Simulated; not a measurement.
# ZrH2O2F2: results and run times by method

ZrH2O2F2 has 7 atoms, and is taken here as neutral and with spin multiplicity 3, which need not be its ground state. A run at the r²SCAN-D4/def2-SVP level (97 basis functions) finished in 6.6 s, on 2 threads of an Arm Neoverse V1. Every run below took under ten seconds.

Neighbour distances: Zr–F 1.88 to 1.91 Å, Zr–O 1.88 to 1.93 Å, Zr–H 1.89 Å, O–H 0.97 Å. Single points, computed with an electronic-structure code. Settings: unrestricted. Each one ran with 2 threads of an Arm Neoverse V1.

| Method | Basis | Energy (hartree) | Wall time | Notes |
| --- | --- | --- | --- | --- |
| r²SCAN-D4 | def2-SVP (97 functions) | −398.05780 | 6.6 s | no search from other starts; core potential |
| HF | STO-3G (49 functions) | −3848.29831 | 4.5 s |  |

No ratio is drawn from the two times, since the runs differ in settings.

The r²SCAN-D4/def2-SVP run was launched with `dft run input.yaml --threads 2 --pin off --max-ram 5220MiB --events-out events.jsonl --progress --plain --runs-dir runs`.

Times are wall-clock times, each measured once on a shared host, where other jobs can slow it. The times of the program are those of a development build of December 2026. Unless noted, its times include a search for a lower state from other starts. The results hold for the settings shown, and need not be converged.
